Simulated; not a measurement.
# The cost of calculations on C2H8AlO2

C2H8AlO2 has 13 atoms, and is taken here with a charge of +1 and with spin multiplicity 1. A run at the r²SCAN-D4/def2-SVP level (114 basis functions) took 2.3 s, on 2 threads of an Arm Neoverse V1. Every run below took under ten seconds.

Neighbour distances include: Al–O 1.62 Å, Al–C 2.15 Å, C–C 1.37 Å, Al–H 1.50 Å. No bond of normal length joins C2H6AlO and H2O, which come within 2.15 Å. Single points, computed with an electronic-structure code. Each one ran with 2 threads of an Arm Neoverse V1.

| Method | Basis | Energy (hartree) | Wall time | Notes |
| --- | --- | --- | --- | --- |
| r²SCAN-D4 | def2-SVP (114 functions) | −473.25798 | 2.3 s | no search from other starts |
| HF | STO-3G (37 functions) | −465.94701 | 0.18 s |  |

No ratio is drawn from the two times, since the runs differ in settings.

The r²SCAN-D4/def2-SVP run was launched with `dft run input.yaml --threads 2 --pin off --max-ram 4350MiB --events-out events.jsonl --progress --plain --runs-dir runs`.

Each time is the wall time of a single run on a host shared with other jobs, which makes it rough. The times of the program are those of a development build of December 2026. Unless noted, its times include a search for a lower state from other starts. The results hold for the settings shown, and need not be converged.
